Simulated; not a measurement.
# What r²SCAN and CCSD(T) cost for C5H9FOS

C5H9FOS (SMILES FCSC1CCCO1) has 17 atoms, and is taken here as neutral and with spin multiplicity 1. A run at the CCSD(T)/def2-SVP level (161 basis functions) needed 53 s, on 4 threads of an Arm Neoverse V2. Every run below took under a minute.

Neighbour distances include: C–S 1.80 to 1.87 Å, C–F 1.38 Å, C–O 1.39 to 1.44 Å, C–C 1.52 to 1.54 Å. Single points, computed with an electronic-structure code. Each one ran with 4 threads of an Arm Neoverse V2.
- MP2 (def2-TZVPP, 385 functions; 12 frozen orbitals): 11 s; energy −768.05410 hartree, correlation energy −1.50732 hartree
- CCSD(T) (def2-SVP, 161 functions; 12 frozen orbitals): 53 s; energy −767.27864 hartree, correlation energy −1.30244 hartree

No cost ratio is given, since the runs differ in settings.

Another geometry was used too. Neighbour distances include: C–S 1.81 to 1.88 Å, C–F 1.36 Å, C–O 1.37 to 1.42 Å, C–C 1.52 to 1.54 Å. Single point, run with an electronic-structure code. Settings: def2-SVP (161 functions); no search from other starts. r²SCAN-D4 took 2.1 s on 4 threads of an Arm Neoverse V2. Result: energy −768.55505 hartree.

The CCSD(T)/def2-SVP run was launched with `dft run input.yaml --threads 4 --pin off --max-ram 7830MiB --events-out events.jsonl --progress --plain --runs-dir runs`.

Each time is the wall time of a single run on a host shared with other jobs, which makes it rough. The times of the program are those of a development build of December 2026. Unless noted, its times include a search for a lower state from other starts. The results hold for the settings shown, and need not be converged.
